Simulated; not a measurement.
# What PBE and CCSDT(Q) cost for SiNHO

SiNHO has 4 atoms, and is taken here as neutral and with spin multiplicity 3, which need not be its ground state. A run at the CCSDT(Q)/cc-pVTZ level (108 basis functions) took 2.5 min, on one NVIDIA H100 GPU and 2 threads of an AMD EPYC 7R13 (Zen 3). Every run below took under ten minutes.

Neighbour distances: Si–N 1.55 Å, N–O 1.33 Å, O–H 0.97 Å. Single points, computed with an electronic-structure code. Settings: unrestricted.

| Method | Basis | Energy (hartree) | Correlation energy (hartree) | Dipole (D) | Wall time | Hardware | Notes |
| --- | --- | --- | --- | --- | --- | --- | --- |
| PBE | cc-pVTZ (108 functions) | −419.63541 | – | – | 2.1 s | 1 × NVIDIA H100 + 2 threads, AMD EPYC 7R13 (Zen 3) |  |
| r²SCAN | cc-pVTZ (108 functions) | −419.82569 | – | 3.75 | 3.5 s | 1 × NVIDIA H100 + 2 threads, AMD EPYC 7R13 (Zen 3) | also forces |
| HF | cc-pVTZ (108 functions) | −418.69904 | – | – | 9.5 s | 1 thread, AMD EPYC 7R13 (Zen 3) |  |
| B3LYP | cc-pVTZ (108 functions) | −419.93606 | – | – | 2.8 s | 1 × NVIDIA H100 + 2 threads, AMD EPYC 7R13 (Zen 3) |  |
| BHLYP | cc-pVTZ (108 functions) | −419.84800 | – | – | 3.1 s | 1 × NVIDIA H100 + 2 threads, AMD EPYC 7R13 (Zen 3) |  |
| PBE0 | cc-pVTZ (108 functions) | −419.65404 | – | 3.59 | 3.1 s | 1 × NVIDIA H100 + 2 threads, AMD EPYC 7R13 (Zen 3) | also forces |
| B2PLYP | cc-pVTZ (108 functions) | −419.70588 | – | – | 2.4 s | 1 × NVIDIA H100 + 2 threads, AMD EPYC 7R13 (Zen 3) | 7 frozen orbitals |
| RPA@PBE | cc-pVTZ (108 functions) | −419.46980 | −0.81332 | – | 5.5 s | 1 × NVIDIA H100 + 2 threads, AMD EPYC 7R13 (Zen 3) | 7 frozen orbitals |
| CCSD(T) | cc-pVTZ (108 functions) | −419.23298 | −0.53393 | – | 15 s | 1 × NVIDIA H100 + 2 threads, AMD EPYC 7R13 (Zen 3) | 7 frozen orbitals; also forces |
| CCSD(T) | def2-QZVPP (214 functions) | −419.28646 | −0.56821 | – | 6.6 min | 4 threads, AMD EPYC 7R43 (Zen 3) | 7 frozen orbitals |
| CCSDT(Q) | cc-pVTZ (108 functions) | −419.23724 | −0.53819 | – | 2.5 min | 1 × NVIDIA H100 + 2 threads, AMD EPYC 7R13 (Zen 3) | 7 frozen orbitals |

No ratio to PBE/cc-pVTZ is drawn for the higher levels, because of different hardware or settings or searches for a lower state. CCSDT(Q)/cc-pVTZ lies 4.26 millihartree below CCSD(T)/cc-pVTZ.

The CCSDT(Q)/cc-pVTZ run was launched with `dft run in.yaml --threads 2 --pin off --events-out ev --progress --plain --max-ram 15360MiB --backend cuda --devices 0, --max-vram 18GiB`.

Each time is the wall time of a single run on a shared host, where other jobs can slow it. Other jobs may have used the GPU too. The program was a development build of December 2026, and later builds may differ in speed. Unless noted, its times include a search for a lower state from other starts. Results belong to these settings; their convergence is not shown here.
